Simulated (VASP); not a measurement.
# Timings for Mg14CdZnO16: PBE and r²SCAN

The system is a periodic cell of composition Mg14CdZnO16. A run at the r²SCAN level (32 atoms, 3×3×5 k mesh) finished in 3.5 min in VASP, on one NVIDIA H100 GPU and 1 MPI rank on an AMD EPYC 7R13 (Zen 3).

Cell: 32 atoms, space group P4/mmm, edges of 8.611, 8.611 and 4.315 Å, angles of 90°, 10.00 Å³ per atom. Single points with forces, stress and field gradients, computed with VASP 6.6.1. Settings: a 3×3×5 k mesh; no spin polarisation.

| Method | Basis | Gap (eV) | Pressure (GPa) | Largest force (eV/Å) | Wall time | Hardware |
| --- | --- | --- | --- | --- | --- | --- |
| PBE | PAW (Cd, Mg, O, Zn), 520 eV | 2.84 | −0.8 | 0.027 | 6.1 min | 1 MPI rank, Intel Xeon Platinum 8488C (Sapphire Rapids) |
| r²SCAN | PAW (Cd, Mg, O, Zn), 580 eV | 3.55 | −6.7 | 0.058 | 3.5 min | 1 × NVIDIA H100 + 1 MPI rank, AMD EPYC 7R13 (Zen 3) |

No ratio is drawn from the two times, since the runs differ in hardware and settings. The time of r²SCAN includes a first step with PBE, which took 74 s.

Each step of the r²SCAN run was launched with `mpirun -np 1 vasp_std > vasp.out`.

Each time is the wall time of a single run on a host shared with other jobs, which makes it rough. Other jobs may have used the GPU too. Gaps are read on the k mesh, which can miss the band edges. The results hold for the settings shown, and need not be converged.
